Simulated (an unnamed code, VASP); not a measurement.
# What PBE and HSE06 cost for SiCHF

The system is a slab of composition SiCHF. A run at the HSE06 level (4 atoms, 6×6×1 k mesh) finished in 54 s in the unnamed code, on 4 threads of an Arm Neoverse V2.

Cell: 4 atoms, edges of 3.104, 3.104 and 30.070 Å, angles of 90°, 90° and 120°. Single points with forces, stress and bands on a path, computed with the unnamed code. Settings: no spin polarisation. Each run used 4 threads of an Arm Neoverse V2.

| Method | Basis | k mesh | Gap (eV) | Largest force (eV/Å) | Wall time | Notes |
| --- | --- | --- | --- | --- | --- | --- |
| PBE | PAW, 420 eV | 12×12×1 | 3.49 | 0.602 | 4.4 s |  |
| r²SCAN | PAW, 500 eV | 12×12×1 | 4.17 | 0.003 | 7.3 s |  |
| HF | PAW, 420 eV | 6×6×1 | 8.08 | 1.059 | 90 s |  |
| HSE06 | PAW, 420 eV | 6×6×1 | 4.38 | 0.140 | 54 s | also fields on a grid |
| PBE0 | PAW, 420 eV | 6×6×1 | 5.01 | 0.140 | 54 s |  |

At the same numerical settings on the same kind of machine, PBE0 took about 0.59 times as long as HF. A ratio under one can come from fewer iterations or a quieter host. No ratio to HF is drawn for HSE06, since the runs differ in settings.

The cell is the same as above. Single points with forces and stress, computed with VASP 6.6.1. Settings: no spin polarisation. Each one ran with 1 MPI rank on an Intel Xeon.

| Method | Basis | k mesh | Gap (eV) | Largest force (eV/Å) | Notes |
| --- | --- | --- | --- | --- | --- |
| PBE | PAW (C, F, H, Si), 520 eV | 12×12×1 | 3.50 | 0.844 | also fields on a grid |
| r²SCAN | PAW (C, F, H, Si), 580 eV | 12×12×1 | 4.21 | 0.251 |  |
| HSE06 | PAW (C, F, H, Si), 520 eV | 6×6×1 | 4.27 | 0.146 |  |

The starting cell is the same as above. Relaxation of the atoms and part of the cell, computed with the unnamed code. Settings: plane waves to 420 eV with PAW; a 6×6×1 k mesh; no spin polarisation. HSE06 took 1.7 min on 4 threads of an Arm Neoverse V2. Result: gap 4.39 eV.

Another structure of this composition, at the start: 4 atoms, edges of 3.130, 3.130 and 30.070 Å, angles of 90°, 90° and 120°. Relaxations of the atoms and part of the cell, run with the unnamed code. Settings: a 12×12×1 k mesh; no spin polarisation. Each run used 4 threads of an Arm Neoverse V2.

| Method | Basis | Gap (eV) | Wall time |
| --- | --- | --- | --- |
| PBEsol | PAW, 420 eV | 3.55 | 8.6 s |
| r²SCAN | PAW, 500 eV | 4.17 | 21 s |

No cost ratio is given, since the runs differ in settings.

The HSE06 (unnamed code, single point) run was launched with `dft run input.yaml --threads 4 --pin off --max-ram 5529MiB --backend cpu --events-out ev --progress --plain --runs-dir out`.

Each time is the wall time of a single run on a shared host, where other jobs can slow it. The times of the unnamed code are those of a development build of December 2026. Gaps lie between the cell's highest filled and lowest empty level on the k mesh. The results hold for the settings shown, and need not be converged.
